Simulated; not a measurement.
# How long does r²SCAN take for C3H4CaLi?

C3H4CaLi (SMILES [CH]1[CaH]2[Li]3[CH2][C]132) has 9 atoms, and is taken here as neutral and with spin multiplicity 2. A run at the r²SCAN-D4/def2-SVP level (95 basis functions) finished in 4.8 s, on 2 threads of an Arm Neoverse V1.

Neighbour distances include: Ca–C 2.44 to 2.79 Å, Li–Ca 2.73 Å, C–C 1.26 to 1.35 Å, Li–C 2.17 to 2.30 Å. Single points, computed with an electronic-structure code. Settings: unrestricted. Each one ran with 2 threads of an Arm Neoverse V1.
- r²SCAN-D4 (def2-SVP, 95 functions; no search from other starts): 4.8 s; energy −801.43242 hartree
- HF (STO-3G, 37 functions): 0.46 s; energy −791.66803 hartree

No cost ratio is given, since the runs differ in settings.

The r²SCAN-D4/def2-SVP run was launched with `dft run input.yaml --threads 2 --pin off --max-ram 4350MiB --events-out events.jsonl --progress --plain --runs-dir runs`.

Times are wall-clock times, each measured once on a shared host, where other jobs can slow it. The times of the program are those of a development build of December 2026. Unless noted, its times include a search for a lower state from other starts. The results hold for the settings shown, and need not be converged.
